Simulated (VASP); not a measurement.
# What PBEsol and r²SCAN cost for Pb

The system is a crystal of composition Pb. A relaxation of cell and atoms at the r²SCAN level (1 atom, 18×18×18 k mesh) took 8.1 min in VASP, with 1 MPI rank on an Intel Xeon. Every run below took under ten minutes.

Starting cell: 1 atom, space group Pm-3m, edges of 3.192 Å, angles of 90°, 32.52 Å³ per atom. Relaxations of cell and atoms, run with VASP 6.6.1. Settings: plane waves to 600 eV with PAW (Pb_d); an 18×18×18 k mesh; no spin polarisation.

| Method | Relaxed volume (Å³/atom) | Gap (eV) | Wall time | Hardware |
| --- | --- | --- | --- | --- |
| PBEsol | 32.23 | none | 4.3 min | 1 MPI rank, Intel Xeon Platinum 8259CL (Cascade Lake) |
| r²SCAN | 33.19 | none | 8.1 min | 1 MPI rank, Intel Xeon |

No ratio is drawn from the two times, since the runs differ in hardware. The cell relaxes to 33.19 Å³ per atom with r²SCAN, against 32.23 with PBEsol. The time of r²SCAN includes a first step with PBE, which took 29 s.

Each step of the r²SCAN run was launched with `mpirun -np 1 vasp_std > vasp.out`.

Each time is the wall time of a single run on a host shared with other jobs, which makes it rough. Results belong to these settings; their convergence is not shown here.
